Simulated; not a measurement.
# The cost of calculations on CH3ClF3MoN

CH3ClF3MoN has 10 atoms, and is taken here as neutral and with spin multiplicity 1. A run at the r²SCAN-D4/def2-SVP level (134 basis functions) needed 4.5 s, on 2 threads of an Arm Neoverse V2.

Neighbour distances include: Mo–Cl 2.17 Å, Mo–F 1.78 to 1.94 Å, Mo–N 2.09 Å, Mo–C 2.17 Å. No bond of normal length joins CH2ClF2MoN and HF, which come within 1.95 Å. Single points, computed with an electronic-structure code. Each one ran with 2 threads of an Arm Neoverse V2.

| Method | Basis | Energy (hartree) | HOMO–LUMO gap (eV) | Wall time | Notes |
| --- | --- | --- | --- | --- | --- |
| r²SCAN-D4 | def2-SVP (134 functions) | −922.01942 | 1.47 | 4.5 s | no search from other starts; core potential |
| HF | STO-3G (64 functions) | −4777.53410 | – | 1.2 s |  |

No cost ratio is given, since the runs differ in settings.

The r²SCAN-D4/def2-SVP run was launched with `dft run input.yaml --threads 2 --pin off --max-ram 6090MiB --events-out events.jsonl --progress --plain --runs-dir runs`.

Times are wall-clock times, each measured once on a shared host, where other jobs can slow it. The times of the program are those of a development build of December 2026. Unless noted, its times include a search for a lower state from other starts. The results hold for the settings shown, and need not be converged.
